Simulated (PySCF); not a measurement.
Timings for C4H8O: B3LYP, PBE0 and more

C4H8O (SMILES CC[CH]C=[OH+]) has 13 atoms, and is taken here with a charge of +1 and with spin multiplicity 2. A run at the PBE0-D3(BJ)/def2-TZVP level (203 basis functions) took 14 s in PySCF, on 1 thread of an Arm Neoverse V2.

Neighbour distances: C–O 1.28 Å, C–C 1.41 to 1.52 Å, O–H 0.98 Å, C–H 1.10 to 1.11 Å. Single points, computed with PySCF 2.14.0 (with in-house routines). Settings: unrestricted; density fitting.

Method        Basis                      Energy (hartree)  Wall time  Hardware
B3LYP         6-31+G* (106 functions)    −232.13665        3.6 s      1 thread, Intel Xeon Platinum 8488C (Sapphire Rapids)
PBE0-D3(BJ)   def2-TZVP (203 functions)  −231.95785        14 s       1 thread, Arm Neoverse V2
ωB97X-D3(BJ)  def2-TZVP (203 functions)  −232.32049        18 s       1 thread, Intel Xeon Platinum 8488C (Sapphire Rapids)

No ratio to B3LYP/6-31+G* is drawn for PBE0-D3(BJ)/def2-TZVP or ωB97X-D3(BJ)/def2-TZVP, since the runs differ in hardware or settings.

Each time is the wall time of a single run on a host shared with other jobs, which makes it rough. The results hold for the settings shown, and need not be converged.
